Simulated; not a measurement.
How long does HSE06 take for Zr8O15?

The system is a supercell of composition Zr8O15 with a charge of −1 per cell. A run at the HSE06 level (23 atoms, 1×1×1 shifted k mesh) finished in 29 s, on one NVIDIA H100 GPU and 2 threads of an AMD EPYC 7R13 (Zen 3), building on an earlier run. Every run below took under a minute.

Cell: 23 atoms, edges of 7.358 Å, angles of 121°, 121° and 88.2°, 12.05 Å³ per atom. Single points with forces, run with an electronic-structure code. Settings: a 1×1×1 shifted k mesh; spin-polarised; total moment held. Hardware for each run: one NVIDIA H100 GPU and 2 threads of an AMD EPYC 7R13 (Zen 3).

Method  Basis                         Gap (eV)  Largest force (eV/Å)  Net moment (μB)  Wall time  Notes
PBE     PAW (an earlier set), 550 eV  0.49      0.028                 1.00             5.6 s
r²SCAN  PAW (an earlier set), 500 eV  0.75      0.088                 1.00             11 s
HSE06   PAW (an earlier set), 420 eV  1.33      0.169                 1.00             29 s       started from an earlier run; also populations, field gradients and analysis of states

No ratio to PBE is drawn for r²SCAN or HSE06, since the runs differ in settings. At one k point in this cell, the results of HSE06 may be off.

Times are wall-clock times, each measured once on a host shared with other jobs, which makes it rough. Other jobs may have used the GPU too. The times of the program are those of a development build of December 2026. With spin, its times can include a search for a lower state. Gaps lie between the cell's highest filled and lowest empty level on the k mesh. The 1×1×1 mesh is coarse, and a denser one would cost more. The results hold for the settings shown, and need not be converged.
